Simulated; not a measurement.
Al4H4 at 4 levels of theory: results, times and hardware

Al4H4 has 8 atoms, and is taken here as neutral and with spin multiplicity 1. A run at the CCSD(T)/def2-TZVPPD level (260 basis functions) took 7.0 min, on 4 threads of an Arm Neoverse V2, building on an earlier run. Every run below took under ten minutes.

Neighbour distances: Al–Al 2.52 to 2.90 Å, Al–H 1.63 to 1.87 Å. Single points, run with an electronic-structure code. Settings: no search from other starts. Each one ran with 4 threads of an Arm Neoverse V2.

Method    Basis                        Energy (hartree)  Correlation energy (hartree)  HOMO–LUMO gap (eV)  Wall time  Notes
PBE-D4    def2-TZVPD (208 functions)   −971.53405        –                             0.17                2.4 s      started from an earlier run
HSE06-D4  def2-TZVPD (208 functions)   −971.59561        –                             0.83                4.8 s      started from an earlier run
PBE0-D4   def2-TZVPD (208 functions)   −971.61979        –                             1.56                2.9 s
CCSD(T)   def2-TZVPPD (260 functions)  −970.31133        −0.38991                      –                   7.0 min    20 frozen orbitals; started from an earlier run

No ratio to PBE-D4/def2-TZVPD is drawn for HSE06-D4/def2-TZVPD, PBE0-D4/def2-TZVPD or CCSD(T)/def2-TZVPPD, because of different settings or a start from an earlier run.

The CCSD(T)/def2-TZVPPD run was launched with:
    dft run in.yaml --threads 4 --pin off --events-out ev --progress --plain --max-ram 4787MiB

Times are wall-clock times, each measured once on a host shared with other jobs, which makes it rough. The program was a development build of December 2026, and later builds may differ in speed. The results hold for the settings shown, and need not be converged.
